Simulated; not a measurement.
What PBE and CCSD(T) cost for Mg4O4

Mg4O4 has 8 atoms, and is taken here as neutral and with spin multiplicity 5, which need not be its ground state. A run at the CCSD(T)/def2-SVP level (128 basis functions) needed 4.0 min, on 4 threads of an Arm Neoverse V2, building on an earlier run. Every run below took under five minutes.

Neighbour distances: Mg–Mg 2.69 to 3.05 Å, Mg–O 1.90 to 2.04 Å. Single points, computed with an electronic-structure code. Settings: unrestricted; no search from other starts; started from an earlier run. Each one ran with 4 threads of an Arm Neoverse V2.

Method        Basis                      Energy (hartree)  Correlation energy (hartree)  Wall time  Notes
PBE-D4        def2-TZVP (252 functions)  −1100.70280       –                             6.5 s
r²SCAN-D4     def2-TZVP (252 functions)  −1101.26959       –                             16 s
CAM-B3LYP-D4  def2-TZVP (252 functions)  −1101.41343       –                             48 s
PBE0-D4       def2-TZVP (252 functions)  −1100.75209       –                             27 s
PBE-QIDH      def2-TZVP (252 functions)  −1100.56234       –                             23 s       8 frozen orbitals
MP2           def2-TZVP (252 functions)  −1099.86352       −1.62903                      12 s       8 frozen orbitals
CCSD(T)       def2-SVP (128 functions)   −1098.42372       −0.83220                      4.0 min    8 frozen orbitals

No ratio to PBE-D4/def2-TZVP is drawn for the higher levels, because of different settings or a start from an earlier run.

The CCSD(T)/def2-SVP run was launched with:
    dft run in.yaml --threads 4 --pin off --events-out ev --progress --plain --max-ram 4787MiB

Times are wall-clock times, each measured once on a shared host, where other jobs can slow it. The program was a development build of December 2026, and later builds may differ in speed. The results hold for the settings shown, and need not be converged.
